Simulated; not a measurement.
What BHLYP and PBE0 cost for MoH3O4F

MoH3O4F has 9 atoms, and is taken here with a charge of +1 and with spin multiplicity 2. A run at the PBE0/def2-SVPD level (173 basis functions) needed 50 s, on 2 threads of an Intel Xeon Platinum 8488C (Sapphire Rapids).

Neighbour distances: Mo–F 1.90 Å, Mo–O 1.65 to 1.88 Å, O–H 0.96 to 0.97 Å. Single point, computed with an electronic-structure code. Settings: def2-SVPD (173 functions); unrestricted; core potential. PBE0 took 50 s on 2 threads of an Intel Xeon Platinum 8488C (Sapphire Rapids). Result: energy −469.78274 hartree.

Another geometry was used too. Neighbour distances: Mo–F 1.79 Å, Mo–O 1.78 to 1.95 Å, O–H 0.88 to 1.10 Å. The geometry need not be a minimum. Single point, run with an electronic-structure code. Settings: def2-SVPD (173 functions); restricted open-shell; core potential. BHLYP took 17 s on 4 threads of an Arm Neoverse V2. Result: energy −469.81749 hartree.

The PBE0 run was launched with:
    dft run input.yaml --threads 2 --pin off --max-ram 5220MiB --events-out events.jsonl --progress --plain --runs-dir runs

Each time is the wall time of a single run on a host shared with other jobs, which makes it rough. The program was a development build of December 2026, and later builds may differ in speed. Unless noted, its times include a search for a lower state from other starts. The results hold for the settings shown, and need not be converged.
